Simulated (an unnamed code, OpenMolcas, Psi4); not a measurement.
The cost of calculations on CHBr2F

CHBr2F (SMILES FC(Br)Br) has 5 atoms, and is taken here as neutral and with spin multiplicity 1. A run at the CCSD(T)/def2-TZVPP level (172 basis functions) needed 59 s in the unnamed code, on 4 threads of an Arm Neoverse V1.

Neighbour distances: C–Br 1.93 Å, C–F 1.34 Å, C–H 1.09 Å. Single points, computed with the unnamed code. Each one ran with 4 threads of an Arm Neoverse V1.

Method     Basis                       Energy (hartree)  Correlation energy (hartree)  HOMO–LUMO gap (eV)  Dipole (D)  Wall time  Notes
LDA        def2-TZVPP (172 functions)  −5278.81208       –                             4.80                –           0.80 s
revPBE-D4  def2-TZVPP (172 functions)  −5286.43717       –                             4.87                –           1.2 s
B97M-V     def2-TZVPP (172 functions)  −5285.94527       –                             5.51                –           6.0 s
r²SCAN-D4  def2-TZVPP (172 functions)  −5286.81688       –                             5.31                1.14        3.4 s      also forces
BHLYP-D4   def2-TZVPP (172 functions)  −5286.83109       –                             9.28                –           2.1 s
HSE06-D4   def2-TZVPP (172 functions)  −5286.17959       –                             6.33                –           2.3 s
PBE0-D4    def2-TZVPP (172 functions)  −5286.17670       –                             7.11                –           1.9 s
PBE-QIDH   def2-TZVPP (172 functions)  −5285.53507       –                             –                   –           3.6 s      20 frozen orbitals
MP2        def2-QZVPP (322 functions)  −5284.50259       −1.64028                      –                   –           12 s       20 frozen orbitals
RPA@PBE    def2-TZVPP (172 functions)  −5284.14778       −1.44809                      –                   –           2.8 s      20 frozen orbitals
CCSD(T)    def2-TZVPP (172 functions)  −5283.77411       −1.01666                      –                   –           59 s       20 frozen orbitals

At the same numerical settings on the same kind of machine, PBE-QIDH/def2-TZVPP took about 2.9 times as long as revPBE-D4/def2-TZVPP, RPA@PBE/def2-TZVPP about 2.2 times and CCSD(T)/def2-TZVPP about 47 times. No ratio to revPBE-D4/def2-TZVPP is drawn for r²SCAN-D4/def2-TZVPP or MP2/def2-QZVPP, since the runs differ in settings.

Neighbour distances: C–Br 1.93 Å, C–F 1.34 Å, C–H 1.09 Å. Single points, run with Psi4 1.11. Settings: 6-31G* (94 functions).

Method      Energy (hartree)  Correlation energy (hartree)  HOMO–LUMO gap (eV)  Dipole (D)  Hardware                                       Notes
PBE         −5285.31101       –                             4.78                1.19        1 thread, Intel Xeon 6975P-C (Granite Rapids)  also forces
r²SCAN      −5286.11457       –                             5.26                1.26        1 thread, Intel Xeon 6975P-C (Granite Rapids)  also forces
HF          −5282.06139       –                             13.83               1.41        1 thread, Intel Xeon 6975P-C (Granite Rapids)  also forces
ωB97M-V     −5285.89759       –                             11.42               1.23        1 thread, AMD EPYC 9R45 (Zen 5)
DSD-PBEP86  −5284.24610       –                             –                   –           1 thread, AMD EPYC 7R43 (Zen 3)                20 frozen orbitals; density fitting for correlation
MP2         −5282.86609       −0.80470                      –                   –           1 thread, Intel Xeon 6975P-C (Granite Rapids)  20 frozen orbitals
MP3         −5282.86002       −0.79863                      –                   –           1 thread, AMD EPYC 7R43 (Zen 3)                20 frozen orbitals
CCSD(T)     −5282.88928       −0.82789                      –                   –           1 thread, Intel Xeon 6975P-C (Granite Rapids)  20 frozen orbitals

MP2 gives 97 % of the correlation energy of CCSD(T).

The geometry is the same as just above. Single points, computed with OpenMolcas 26.06. Settings: 6-31G* (94 functions). Hardware for each run: 1 thread of an Intel Xeon 6975P-C (Granite Rapids).

Method   Energy (hartree)  Correlation energy (hartree)  HOMO–LUMO gap (eV)  Dipole (D)  Notes
PBE      −5285.31101       –                             4.78                1.19        also forces
r²SCAN   −5286.11439       –                             5.26                1.26        also forces
HF       −5282.06139       –                             13.83               1.41        also forces
B3LYP    −5286.27235       –                             6.53                1.23        also forces
B2PLYP   −5285.31132       –                             –                   –           20 frozen orbitals
MP2      −5282.86609       −0.80470                      –                   –           20 frozen orbitals
CCSD(T)  −5282.88928       −0.82789                      –                   –           20 frozen orbitals

MP2 gives 97 % of the correlation energy of CCSD(T).

The CCSD(T)/def2-TZVPP run was launched with:
    dft run in.yaml --threads 4 --pin off --events-out ev --progress --plain --max-ram 10444MiB

Each time is the wall time of a single run on a shared host, where other jobs can slow it. The times of the unnamed code are those of a development build of December 2026. Unless noted, its times include a search for a lower state from other starts. The results hold for the settings shown, and need not be converged.
